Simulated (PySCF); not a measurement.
# SmH2O2 at 4 levels of theory: results, times and hardware

SmH2O2 has 5 atoms, and is taken here as neutral and with spin multiplicity 1. A run at the CAM-B3LYP level (69 basis functions) took 2.6 s in PySCF, on 2 threads of an Arm Neoverse V2, building on an earlier run. Every run below took under ten seconds.

Neighbour distances: Sm–O 2.18 Å, O–H 0.97 Å. Single points with forces, computed with PySCF 2.14.0. Settings: Sm lcecp-0-SVP with ECP52, O def2-SVP, H def2-SVP (69 functions); density fitting; 6 f electrons in the core, outside the multiplicity; started from an earlier run. Each one ran with 2 threads of an Arm Neoverse V2.

| Method | Energy (hartree) | HOMO–LUMO gap (eV) | Dipole (D) | Wall time |
| --- | --- | --- | --- | --- |
| PBE | −180.31838 | 3.18 | 3.15 | 2.1 s |
| CAM-B3LYP | −180.38634 | 7.23 | 3.51 | 2.6 s |
| TPSSh | −180.46257 | 4.19 | 3.40 | 2.8 s |
| ωB97X | −180.43663 | 9.27 | 3.65 | 2.5 s |

No ratio to PBE is drawn for CAM-B3LYP, TPSSh or ωB97X, because of a start from an earlier run.

The CAM-B3LYP run was launched with `OMP_NUM_THREADS=2 python run.py`.

Each time is the wall time of a single run on a shared host, where other jobs can slow it. Results belong to these settings; their convergence is not shown here.
